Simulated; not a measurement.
# Timings for Ga2NH4Cl: HF and r²SCAN

Ga2NH4Cl (SMILES [Cl][GaH2-][NH2+][Ga]) has 8 atoms, and is taken here as neutral and with spin multiplicity 1. A run at the r²SCAN-D4/def2-SVP level (116 basis functions) needed 1.2 s, on 2 threads of an Intel Xeon 6975P-C (Granite Rapids). Every run below took under ten seconds.

Neighbour distances: Ga–Cl 2.08 Å, Ga–N 2.07 to 2.10 Å, Ga–H 1.56 to 1.59 Å, N–H 1.02 Å. Single points, computed with an electronic-structure code. Each run used 2 threads of an Intel Xeon 6975P-C (Granite Rapids).
- r²SCAN-D4 (def2-SVP, 116 functions; no search from other starts): 1.2 s; energy −4366.39293 hartree, HOMO–LUMO gap 3.44 eV
- HF (STO-3G, 54 functions): 1.5 s; energy −4312.46771 hartree

No ratio is drawn from the two times, since the runs differ in settings.

The r²SCAN-D4/def2-SVP run was launched with `dft run input.yaml --threads 2 --pin off --max-ram 4350MiB --events-out events.jsonl --progress --plain --runs-dir runs`.

Times are wall-clock times, each measured once on a host shared with other jobs, which makes it rough. The times of the program are those of a development build of December 2026. Unless noted, its times include a search for a lower state from other starts. The results hold for the settings shown, and need not be converged.
